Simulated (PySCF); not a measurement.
# How long does PBE0 take for C4H6F2O?

C4H6F2O (SMILES COC=C(F)CF) has 13 atoms, and is taken here as neutral and with spin multiplicity 1. An NMR calculation at the PBE0/pcSseg-1 level (149 basis functions) took 15 s in PySCF, on 1 thread of an Arm Neoverse V2. Every run below took under a minute.

Neighbour distances: C–F 1.36 to 1.38 Å, C–O 1.35 to 1.41 Å, C–C 1.33 to 1.49 Å, C–H 1.08 to 1.09 Å. NMR calculations, run with PySCF 2.14.0 (with in-house routines). Settings: pcSseg-1 (149 functions); density fitting. Hardware for each run: 1 thread of an Arm Neoverse V2.

| Method | Mean C shielding (ppm) | Mean H shielding (ppm) | HOMO–LUMO gap (eV) | Wall time | Notes |
| --- | --- | --- | --- | --- | --- |
| B97-2 | 76.3 | 27.00 | 6.43 | 18 s | also fields on a grid |
| PBE0 | 75.4 | 26.87 | 6.72 | 15 s | also field gradients |

No ratio is drawn from the two times, since the runs differ in settings.

Each time is the wall time of a single run on a shared host, where other jobs can slow it. The results hold for the settings shown, and need not be converged.
